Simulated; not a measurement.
# The cost of calculations on Ta2Te6

Ta2Te6 has 8 atoms, and is taken here with a charge of +1 and with spin multiplicity 2. A run at the PBE0-D4/def2-SVP level (220 basis functions) needed 75 s, on 4 threads of an Arm Neoverse V1.

Neighbour distances: Ta–Ta 2.90 Å, Ta–Te 2.53 to 3.15 Å, Te–Te 2.81 Å. Single points, computed with an electronic-structure code. Settings: def2-SVP (220 functions); unrestricted; no search from other starts; core potential. Hardware for each run: 4 threads of an Arm Neoverse V1.
- PBE-D4 (started from an earlier run): 43 s; energy −1722.27734 hartree
- r²SCAN-D4 (started from an earlier run): 97 s; energy −1722.89785 hartree
- PBE0-D4: 75 s; energy −1722.25130 hartree

No ratio to PBE-D4 is drawn for r²SCAN-D4 or PBE0-D4, because of different settings or a start from an earlier run.

The PBE0-D4 run was launched with `dft run in.yaml --threads 4 --pin off --events-out ev --progress --plain --max-ram 6963MiB`.

Times are wall-clock times, each measured once on a host shared with other jobs, which makes it rough. The times of the program are those of a development build of December 2026. The results hold for the settings shown, and need not be converged.
